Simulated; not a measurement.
# The cost of calculations on CH4AlClSi

CH4AlClSi (SMILES [SiH2+][CH2][Al][Cl]) has 8 atoms, and is taken here with a charge of +1 and with spin multiplicity 2. A run at the r²SCAN-D4/def2-SVP level (88 basis functions) needed 2.7 s, on 2 threads of an Arm Neoverse V2. Every run below took under ten seconds.

Neighbour distances include: Al–Cl 2.02 Å, Si–C 1.86 Å, Al–C 2.15 Å, Si–H 1.45 Å. Single points, run with an electronic-structure code. Settings: unrestricted. Each one ran with 2 threads of an Arm Neoverse V2.
- r²SCAN-D4 (def2-SVP, 88 functions; no search from other starts): 2.7 s; energy −1031.91044 hartree
- HF (STO-3G, 36 functions): 0.24 s; energy −1018.76919 hartree

No cost ratio is given, since the runs differ in settings.

The r²SCAN-D4/def2-SVP run was launched with `dft run input.yaml --threads 2 --pin off --max-ram 4350MiB --events-out events.jsonl --progress --plain --runs-dir runs`.

Times are wall-clock times, each measured once on a shared host, where other jobs can slow it. The program was a development build of December 2026, and later builds may differ in speed. Unless noted, its times include a search for a lower state from other starts. The results hold for the settings shown, and need not be converged.
